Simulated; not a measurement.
# Timings for C3H6F2Si: PBE, CCSD(T) and more

C3H6F2Si (SMILES C[SiH2]C(F)=CF) has 12 atoms, and is taken here as neutral and with spin multiplicity 1. A run at the CCSD(T)/def2-TZVPP level (281 basis functions) needed 5.5 min, on 4 threads of an Arm Neoverse V1. Every run below took under ten minutes.

Neighbour distances include: Si–C 1.87 to 1.88 Å, C–F 1.33 to 1.36 Å, C–C 1.33 Å, Si–H 1.48 to 1.49 Å. Single points, run with an electronic-structure code. Each one ran with 4 threads of an Arm Neoverse V1.

| Method | Basis | Energy (hartree) | Correlation energy (hartree) | HOMO–LUMO gap (eV) | Dipole (D) | Wall time | Notes |
| --- | --- | --- | --- | --- | --- | --- | --- |
| PBE-D4 | def2-TZVPP (281 functions) | −606.73000 | – | 4.85 | 0.83 | 3.0 s | also forces |
| r²SCAN-D4 | def2-TZVPP (281 functions) | −607.04147 | – | 5.29 | 0.84 | 5.5 s | also forces |
| PBE0-D4 | def2-TZVPP (281 functions) | −606.76926 | – | 7.09 | – | 3.6 s |  |
| ωB97M-V | def2-TZVPP (281 functions) | −607.09165 | – | 11.33 | 0.80 | 13 s | also forces |
| ωB97X-V | def2-TZVPP (281 functions) | −607.07337 | – | 11.62 | – | 8.5 s |  |
| B2PLYP | def2-TZVPP (281 functions) | −606.88361 | – | – | – | 7.0 s | 10 frozen orbitals |
| MP2 | def2-QZVPP (535 functions) | −606.23858 | −1.19657 | – | – | 40 s | 10 frozen orbitals |
| CCSD(T) | def2-TZVPP (281 functions) | −606.21274 | −1.19355 | – | – | 5.5 min | 10 frozen orbitals |

On like hardware and at like settings, r²SCAN-D4/def2-TZVPP took about 1.9 times as long as PBE-D4/def2-TZVPP, and ωB97M-V/def2-TZVPP about 4.2 times. No ratio to PBE-D4/def2-TZVPP is drawn for the other higher levels, since the runs differ in settings.

The CCSD(T)/def2-TZVPP run was launched with `dft run in.yaml --threads 4 --pin off --events-out ev --progress --plain --max-ram 10444MiB`.

Each time is the wall time of a single run on a host shared with other jobs, which makes it rough. The times of the program are those of a development build of December 2026. Unless noted, its times include a search for a lower state from other starts. The results hold for the settings shown, and need not be converged.
